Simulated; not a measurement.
# The cost of calculations on C2H4BFS

C2H4BFS (SMILES C=C(F)BS) has 9 atoms, and is taken here as neutral and with spin multiplicity 1. A run at the CCSD(T)/def2-TZVPP level (222 basis functions) finished in 2.7 min, on 2 threads of an Arm Neoverse V1. Every run below took under five minutes.

Neighbour distances include: B–S 1.77 Å, C–F 1.35 Å, C–C 1.33 Å, B–C 1.54 Å. Single points, computed with an electronic-structure code. Each one ran with 2 threads of an Arm Neoverse V1.

| Method | Basis | Energy (hartree) | Correlation energy (hartree) | HOMO–LUMO gap (eV) | Dipole (D) | Wall time | Notes |
| --- | --- | --- | --- | --- | --- | --- | --- |
| LDA | def2-TZVPP (222 functions) | −598.58097 | – | 3.77 | – | 1.9 s |  |
| BLYP-D4 | def2-TZVPP (222 functions) | −601.56032 | – | 3.83 | – | 3.2 s |  |
| B97M-V | def2-TZVPP (222 functions) | −601.47901 | – | 4.32 | – | 12 s |  |
| r²SCAN-D4 | def2-TZVPP (222 functions) | −601.46953 | – | 4.22 | 1.79 | 6.5 s | also forces |
| HSE06-D4 | def2-TZVPP (222 functions) | −601.22104 | – | 5.06 | – | 4.8 s |  |
| PBE0-D4 | def2-TZVPP (222 functions) | −601.23910 | – | 5.84 | – | 4.3 s |  |
| ωB97X-V | def2-TZVPP (222 functions) | −601.47632 | – | 10.25 | – | 12 s |  |
| B2PLYP | def2-TZVPP (222 functions) | −601.32370 | – | – | – | 8.0 s | 9 frozen orbitals |
| MP2 | def2-QZVPP (418 functions) | −600.74220 | −0.90482 | – | – | 33 s | 9 frozen orbitals |
| RPA@PBE | def2-TZVPP (222 functions) | −601.13131 | −1.37243 | – | – | 7.0 s | 9 frozen orbitals |
| CCSD(T) | def2-TZVPP (222 functions) | −600.73469 | −0.91717 | – | – | 2.7 min | 9 frozen orbitals |

On like hardware and at like settings, B2PLYP/def2-TZVPP took about 4.3 times as long as LDA/def2-TZVPP, RPA@PBE/def2-TZVPP about 3.8 times and CCSD(T)/def2-TZVPP about 86 times. No ratio to LDA/def2-TZVPP is drawn for r²SCAN-D4/def2-TZVPP or MP2/def2-QZVPP, since the runs differ in settings.

The CCSD(T)/def2-TZVPP run was launched with `dft run in.yaml --threads 2 --pin off --events-out ev --progress --plain --max-ram 4352MiB`.

Times are wall-clock times, each measured once on a host shared with other jobs, which makes it rough. The times of the program are those of a development build of December 2026. Unless noted, its times include a search for a lower state from other starts. Results belong to these settings; their convergence is not shown here.
